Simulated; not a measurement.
C5H7N2O2: results and run times by method

C5H7N2O2 (SMILES COC(=O)c1c[nH+]c[nH]1) has 16 atoms, and is taken here with a charge of +1 and with spin multiplicity 1. A run at the r²SCAN-D4/def2-SVP level (161 basis functions) needed 1.8 s, on 4 threads of an Arm Neoverse V2. Every run below took under ten seconds.

Neighbour distances include: C–O 1.20 to 1.43 Å, C–N 1.32 to 1.37 Å, C–C 1.37 to 1.50 Å, N–H 1.01 to 1.02 Å. Single points, computed with an electronic-structure code. Each one ran with 4 threads of an Arm Neoverse V2.

Method     Basis                     Energy (hartree)  Wall time  Notes
r²SCAN-D4  def2-SVP (161 functions)  −453.90085        1.8 s      no search from other starts
HF         STO-3G (52 functions)     −446.09741        0.20 s

No cost ratio is given, since the runs differ in settings.

The r²SCAN-D4/def2-SVP run was launched with:
    dft run input.yaml --threads 4 --pin off --max-ram 7830MiB --events-out events.jsonl --progress --plain --runs-dir runs

Times are wall-clock times, each measured once on a shared host, where other jobs can slow it. The times of the program are those of a development build of December 2026. Unless noted, its times include a search for a lower state from other starts. The results hold for the settings shown, and need not be converged.
